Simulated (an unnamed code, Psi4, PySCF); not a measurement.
# How long does CCSD(T) take for CBCl2NO?

CBCl2NO (SMILES O=C=NB(Cl)Cl) has 6 atoms, and is taken here as neutral and with spin multiplicity 1. A run at the CCSD(T)/def2-TZVPP level (208 basis functions) needed 66 s in the unnamed code, on 4 threads of an Arm Neoverse V2.

Neighbour distances: B–Cl 1.74 to 1.75 Å, C–O 1.16 Å, C–N 1.20 Å, B–N 1.40 Å. Single points, run with the unnamed code. Each one ran with 4 threads of an Arm Neoverse V2.

| Method | Basis | Energy (hartree) | Correlation energy (hartree) | HOMO–LUMO gap (eV) | Dipole (D) | Wall time | Notes |
| --- | --- | --- | --- | --- | --- | --- | --- |
| LDA | def2-TZVPP (208 functions) | −1109.02490 | – | 4.76 | – | 0.80 s |  |
| revPBE-D4 | def2-TZVPP (208 functions) | −1113.36844 | – | 4.94 | – | 1.3 s |  |
| B97M-V | def2-TZVPP (208 functions) | −1113.31715 | – | 5.75 | – | 5.5 s |  |
| r²SCAN-D4 | def2-TZVPP (208 functions) | −1113.41278 | – | 5.50 | 0.05 | 3.2 s | also forces |
| CAM-B3LYP-D4 | def2-TZVPP (208 functions) | −1113.51859 | – | 9.72 | – | 2.2 s |  |
| HSE06-D4 | def2-TZVPP (208 functions) | −1113.02777 | – | 6.44 | – | 2.2 s |  |
| PBE0-D4 | def2-TZVPP (208 functions) | −1113.05249 | – | 7.22 | – | 1.9 s |  |
| B2PLYP | def2-TZVPP (208 functions) | −1113.17232 | – | – | – | 3.5 s | 14 frozen orbitals |
| MP2 | def2-QZVPP (368 functions) | −1112.25086 | −1.11436 | – | – | 9.5 s | 14 frozen orbitals |
| RPA@PBE | def2-TZVPP (208 functions) | −1112.63178 | −1.59923 | – | – | 2.9 s | 14 frozen orbitals |
| CCSD(T) | def2-TZVPP (208 functions) | −1112.20676 | −1.10331 | – | – | 66 s | 14 frozen orbitals |

At the same numerical settings on the same kind of machine, B2PLYP/def2-TZVPP took about 2.7 times as long as revPBE-D4/def2-TZVPP, RPA@PBE/def2-TZVPP about 2.2 times and CCSD(T)/def2-TZVPP about 51 times. No ratio to revPBE-D4/def2-TZVPP is drawn for r²SCAN-D4/def2-TZVPP or MP2/def2-QZVPP, since the runs differ in settings.

Neighbour distances: B–Cl 1.74 to 1.75 Å, C–O 1.16 Å, C–N 1.20 Å, B–N 1.40 Å. Single points, computed with PySCF 2.14.0. Settings: def2-TZVPP (208 functions). Hardware for each run: 1 thread of an AMD EPYC (Zen 3).

| Method | Energy (hartree) | Correlation energy (hartree) | HOMO–LUMO gap (eV) | Dipole (D) | Notes |
| --- | --- | --- | --- | --- | --- |
| PBE-D4 | −1112.98412 | – | 4.89 | 0.05 |  |
| r²SCAN-D4 | −1113.41279 | – | 5.50 | 0.05 | density fitting with def2-universal-jkfit |
| B3LYP-D4 | −1113.60938 | – | 6.76 | 0.12 |  |
| MP2 | −1112.13180 | −1.02836 | – | – | 14 frozen orbitals |

No ratio to PBE-D4 is drawn for r²SCAN-D4, B3LYP-D4 or MP2, since the runs differ in settings.

Neighbour distances: B–Cl 1.74 to 1.75 Å, C–O 1.16 Å, C–N 1.20 Å, B–N 1.40 Å. Single points, run with Psi4 1.11. Settings: density fitting. Each one ran with 2 threads of an Intel Xeon 6975P-C (Granite Rapids).

| Method | Basis | Energy (hartree) | Correlation energy (hartree) | HOMO–LUMO gap (eV) | Dipole (D) | Notes |
| --- | --- | --- | --- | --- | --- | --- |
| PBE-D4 | def2-TZVPP (208 functions) | −1112.98417 | – | 4.89 | 0.05 |  |
| r²SCAN-D4 | def2-TZVPP (208 functions) | −1113.41269 | – | 5.50 | 0.05 |  |
| ωB97M-V | def2-TZVPP (208 functions) | −1113.47611 | – | 11.61 | 0.08 |  |
| MP2 | def2-QZVPP (368 functions) | −1112.25031 | −1.11403 | – | – | 14 frozen orbitals; density fitting for correlation |
| CCSD(T) | def2-TZVPP (208 functions) | −1112.20784 | −1.10456 | – | – | 14 frozen orbitals; density fitting for correlation |

No ratio to PBE-D4/def2-TZVPP is drawn for the higher levels, since the runs differ in settings.

The CCSD(T)/def2-TZVPP (unnamed code) run was launched with `dft run in.yaml --threads 4 --pin off --events-out ev --progress --plain --max-ram 10444MiB`.

Each time is the wall time of a single run on a shared host, where other jobs can slow it. The times of the unnamed code are those of a development build of December 2026. Unless noted, its times include a search for a lower state from other starts. The results hold for the settings shown, and need not be converged.
